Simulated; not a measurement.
# C2H7ClInN at 8 levels of theory: results, times and hardware

C2H7ClInN (SMILES C[CH2][In]([NH2])[Cl]) has 12 atoms, and is taken here as neutral and with spin multiplicity 1. A run at the CCSD(T)/def2-TZVPP level (283 basis functions) needed 26 s, on one NVIDIA H100 GPU and 2 threads of an AMD EPYC 7R13 (Zen 3).

Neighbour distances include: In–Cl 2.36 Å, In–N 2.01 Å, In–C 2.14 Å, C–C 1.52 Å. Single points, run with an electronic-structure code. Settings: core potential. Hardware for each run: one NVIDIA H100 GPU and 2 threads of an AMD EPYC 7R13 (Zen 3).

| Method | Basis | Energy (hartree) | Correlation energy (hartree) | HOMO–LUMO gap (eV) | Dipole (D) | Wall time | Notes |
| --- | --- | --- | --- | --- | --- | --- | --- |
| PBE-D4 | def2-TZVPP (283 functions) | −785.28387 | – | 4.21 | 3.64 | 18 s | also forces |
| r²SCAN-D4 | def2-TZVPP (283 functions) | −785.60681 | – | 4.75 | 3.76 | 25 s | also forces |
| B3LYP-D4 | def2-TZVPP (283 functions) | −785.74805 | – | 5.81 | 3.74 | 23 s | also forces |
| PBE0-D4 | def2-TZVPP (283 functions) | −785.33726 | – | 6.35 | – | 23 s |  |
| ωB97X-V | def2-TZVPP (283 functions) | −785.51646 | – | 10.60 | – | 23 s |  |
| B2PLYP | def2-TZVPP (283 functions) | −785.18024 | – | – | – | 25 s | 12 frozen orbitals |
| MP2 | def2-QZVPP (533 functions) | −784.41678 | −1.29663 | – | – | 26 s | 12 frozen orbitals |
| CCSD(T) | def2-TZVPP (283 functions) | −784.22858 | −1.12934 | – | – | 26 s | 12 frozen orbitals |

No ratio to PBE-D4/def2-TZVPP is drawn for the higher levels, because of different settings or a GPU on a shared host. A busy host probably lengthened these runs.

The CCSD(T)/def2-TZVPP run was launched with `dft run in.yaml --threads 2 --pin off --events-out ev --progress --plain --max-ram 32768MiB --backend cuda --devices 0, --max-vram 18GiB`.

Times are wall-clock times, each measured once on a host shared with other jobs, which makes it rough. Other jobs may have used the GPU too. The program was a development build of December 2026, and later builds may differ in speed. Unless noted, its times include a search for a lower state from other starts. Results belong to these settings; their convergence is not shown here.
